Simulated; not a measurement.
# Timings for CMgO2: r²SCAN, PBE0 and more

CMgO2 (SMILES [O]1[C+]2[O][Mg-]12) has 4 atoms, and is taken here as neutral and with spin multiplicity 1. A run at the PBE0/def2-TZVPD level (152 basis functions) needed 14 s, on 1 thread of an AMD EPYC (Zen 3).

Neighbour distances: Mg–O 1.94 Å, Mg–C 2.17 Å, C–O 1.22 Å. Single points, run with an electronic-structure code. Each run used 1 thread of an AMD EPYC (Zen 3).

| Method | Basis | Energy (hartree) | Wall time | Notes |
| --- | --- | --- | --- | --- |
| r²SCAN-D4 | def2-SVP (60 functions) | −388.28505 | 6.3 s | no search from other starts |
| HF | STO-3G (24 functions) | −382.11412 | 0.74 s |  |

No ratio is drawn from the two times, since the runs differ in settings. A busy host probably lengthened the run of r²SCAN-D4/def2-SVP.

Another geometry was used too. Neighbour distances: Mg–O 2.20 Å, Mg–C 2.40 Å, C–O 1.23 Å. Single point with forces, run with an electronic-structure code. Settings: def2-TZVPD (152 functions). PBE0 took 14 s on 1 thread of an AMD EPYC (Zen 3). Result: energy −388.39578 hartree, HOMO–LUMO gap 2.75 eV, dipole 2.84 D.

The PBE0/def2-TZVPD run was launched with `dft run input.yaml --threads 1 --pin off --max-ram 2610MiB --events-out events.jsonl --progress --plain --runs-dir runs`.

Times are wall-clock times, each measured once on a host shared with other jobs, which makes it rough. The times of the program are those of a development build of December 2026. Unless noted, its times include a search for a lower state from other starts. Results belong to these settings; their convergence is not shown here.
